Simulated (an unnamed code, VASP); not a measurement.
# The cost of calculations on Hf2PbN4

The system is a crystal of composition Hf2PbN4. A relaxation of cell and atoms at the r²SCAN+rVV10 level (7 atoms, 6×6×6 k mesh) needed 51 min in VASP, with 1 MPI rank on an AMD EPYC (Zen 5).

Starting cell: 7 atoms, space group P-42m, edges of 4.889, 4.889 and 4.985 Å, angles of 90°, 17.02 Å³ per atom. Relaxation of cell and atoms, run with VASP 6.6.1. Settings: plane waves to 660 eV with PAW (Hf_pv, N, Pb_d); a 6×6×6 k mesh; no spin polarisation. r²SCAN+rVV10 took 51 min with 1 MPI rank on an AMD EPYC (Zen 5). Result: relaxed volume 16.99 Å³/atom, gap 0.10 eV.

The time of r²SCAN+rVV10 includes a first relaxation with PBE, which took 9.3 min.

Starting cell: 7 atoms, space group P1, edges of 4.875, 4.853 and 5.032 Å, angles of 90°, 90.4° and 90°, 17.01 Å³ per atom. Relaxation of cell and atoms, run with the unnamed code. Settings: plane waves to 420 eV with PAW; a 4×4×4 k mesh; no spin polarisation; PBEsol. Result: relaxed volume 17.03 Å³/atom, no gap.

Each step of the r²SCAN+rVV10 run was launched with `mpirun -np 1 vasp_std > vasp.out`.

Each time is the wall time of a single run on a host shared with other jobs, which makes it rough. The unnamed code was a development build of December 2026. Gaps are read on the k mesh, which can miss the band edges. Results belong to these settings; their convergence is not shown here.
